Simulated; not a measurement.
# Nb4Pd at 2 levels of theory: results, times and hardware

The system is a crystal of composition Nb4Pd. A run at the r²SCAN level (5 atoms, 12×12×12 k mesh) finished in 2.1 min, on 2 threads of an Arm Neoverse N1. Every run below took under five minutes.

Cell: 5 atoms, space group Fmmm, edges of 2.811, 2.811 and 11.620 Å, angles of 95.2°, 95.2° and 104.9°, 17.55 Å³ per atom. Single points with forces, stress, Bader charges and fields on a grid, run with an electronic-structure code. Settings: plane waves to 500 eV with PAW; a 12×12×12 k mesh; no spin polarisation. Hardware for each run: 2 threads of an Arm Neoverse N1.

| Method | Gap (eV) | Pressure (GPa) | Largest force (eV/Å) | Wall time |
| --- | --- | --- | --- | --- |
| PBE | none | −0.9 | 0.105 | 92 s |
| r²SCAN | none | −2.9 | 0.035 | 2.1 min |

No cost ratio is given, since the runs differ in settings.

The r²SCAN run was launched with `dft run input.yaml --threads 2 --pin off --max-ram 4096MiB --backend cpu --events-out ev --progress --plain --runs-dir out`.

Each time is the wall time of a single run on a host shared with other jobs, which makes it rough. The times of the program are those of a development build of December 2026. Results belong to these settings; their convergence is not shown here.
